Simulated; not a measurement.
# What revPBE and PBE0 cost for CAuIO

CAuIO has 4 atoms, and is taken here with a charge of −1 and with spin multiplicity 2. A run at the PBE0/def2-TZVPP level (168 basis functions) needed 8.0 s, on 2 threads of an Intel Xeon Platinum 8375C (Ice Lake).

Neighbour distances: Au–I 2.46 Å, Au–C 1.98 Å, C–O 1.14 Å. The geometry need not be a minimum. Single point with forces, computed with an electronic-structure code. Settings: def2-TZVPP (168 functions); unrestricted; no search from other starts; density fitting; core potential. PBE0 took 8.0 s on 2 threads of an Intel Xeon Platinum 8375C (Ice Lake). Result: energy −546.80856 hartree.

Another geometry was used too. Neighbour distances: Au–I 2.57 Å, Au–C 2.18 Å, C–O 1.03 Å. The geometry need not be a minimum. Single point, computed with an electronic-structure code. Settings: def2-TZVP (152 functions); restricted open-shell; no search from other starts; core potential. revPBE-D3(BJ) took 3.2 s on 2 threads of an Intel Xeon Platinum 8375C (Ice Lake). Result: energy −546.97623 hartree.

The PBE0/def2-TZVPP run was launched with `dft run in.yaml --threads 2 --pin off --events-out ev --progress --plain --max-ram 4352MiB`.

Each time is the wall time of a single run on a host shared with other jobs, which makes it rough. The program was a development build of December 2026, and later builds may differ in speed. The results hold for the settings shown, and need not be converged.
